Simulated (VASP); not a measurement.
# Timings for BC: PBE and r²SCAN

The system is a crystal of composition BC. A run at the r²SCAN level (2 atoms, 15×15×15 k mesh) finished in 42 s in VASP, with 1 MPI rank on an Intel Xeon. Every run below took under a minute.

Starting cell: 2 atoms, space group Fm-3m, edges of 2.542 Å, angles of 60°, 5.81 Å³ per atom. Relaxation of cell and atoms, run with VASP 6.6.1. Settings: plane waves to 600 eV with PAW (B, C); a 26×26×26 k mesh; no spin polarisation. PBE took 38 s with 1 MPI rank on an Intel Xeon. Result: relaxed volume 5.80 Å³/atom, no gap.

Another cell: 2 atoms, space group Fm-3m, edges of 2.717 Å, angles of 60°, 7.09 Å³ per atom. Single point, run with VASP 6.6.1. Settings: plane waves to 660 eV with PAW (B, C); a 15×15×15 k mesh; no spin polarisation. r²SCAN took 42 s with 1 MPI rank on an Intel Xeon. Result: no gap, pressure −44.7 GPa.

The time of r²SCAN includes a first step with PBE, which took 9.0 s.

Each step of the r²SCAN run was launched with `mpirun -np 1 vasp_std > vasp.out`.

Each time is the wall time of a single run on a host shared with other jobs, which makes it rough. The results hold for the settings shown, and need not be converged.
